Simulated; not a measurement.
How long does r²SCAN take for SnSi2H5?

SnSi2H5 (SMILES [SiH][SiH2][SnH2]) has 8 atoms, and is taken here as neutral and with spin multiplicity 2. A run at the r²SCAN-D4/def2-SVP level (87 basis functions) took 5.1 s, on 2 threads of an Arm Neoverse V2. Every run below took under ten seconds.

Neighbour distances: Sn–Si 2.74 Å, Si–Si 2.27 Å, Sn–H 1.81 to 1.84 Å, Si–H 1.47 to 1.50 Å. Single points, computed with an electronic-structure code. Settings: unrestricted. Each run used 2 threads of an Arm Neoverse V2.

Method     Basis                    Energy (hartree)  Wall time  Notes
r²SCAN-D4  def2-SVP (87 functions)  −796.00246        5.1 s      no search from other starts; core potential
HF         STO-3G (50 functions)    −6537.26131       2.4 s

No ratio is drawn from the two times, since the runs differ in settings.

The r²SCAN-D4/def2-SVP run was launched with:
    dft run input.yaml --threads 2 --pin off --max-ram 4350MiB --events-out events.jsonl --progress --plain --runs-dir runs

Times are wall-clock times, each measured once on a host shared with other jobs, which makes it rough. The times of the program are those of a development build of December 2026. Unless noted, its times include a search for a lower state from other starts. Results belong to these settings; their convergence is not shown here.
